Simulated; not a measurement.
Timings for Mo3S7: PBE, MP2 and more

Mo3S7 has 10 atoms, and is taken here with a charge of −1 and with spin multiplicity 2. A run at the MP2/def2-SVPD level (291 basis functions) needed 57 s, on 6 threads of an Intel Xeon at 2.7 GHz, building on an earlier run. Every run below took under a minute.

Neighbour distances: Mo–Mo 2.48 to 2.84 Å, Mo–S 2.16 to 2.43 Å, S–S 2.08 Å. Single points, run with an electronic-structure code. Settings: unrestricted; core potential; started from an earlier run. Each run used 6 threads of an Intel Xeon at 2.7 GHz.

Method     Basis                      Energy (hartree)  Correlation energy (hartree)  Wall time  Notes
LDA        def2-SVP (219 functions)   −2981.79644       –                             5.0 s      no search from other starts
PBE-D4     def2-SVP (219 functions)   −2990.58820       –                             44 s
r²SCAN-D4  def2-SVP (219 functions)   −2991.57558       –                             25 s       no search from other starts
PBE0-D4    def2-SVP (219 functions)   −2990.60668       –                             23 s       no search from other starts
MP2        def2-SVPD (291 functions)  −2986.87233       −2.11615                      57 s       35 frozen orbitals; no search from other starts

No ratio to PBE-D4/def2-SVP is drawn for r²SCAN-D4/def2-SVP, PBE0-D4/def2-SVP or MP2/def2-SVPD, since the runs differ in settings. ⟨S²⟩ of the unrestricted determinant reaches 4.71, against 0.75 for a pure spin state.

The MP2/def2-SVPD run was launched with:
    dft run in.yaml --threads 6 --pin off --events-out ev --progress --plain --max-ram 7833MiB

Each time is the wall time of a single run on a host shared with other jobs, which makes it rough. The program was a development build of December 2026, and later builds may differ in speed. Unless noted, its times include a search for a lower state from other starts. Results belong to these settings; their convergence is not shown here.
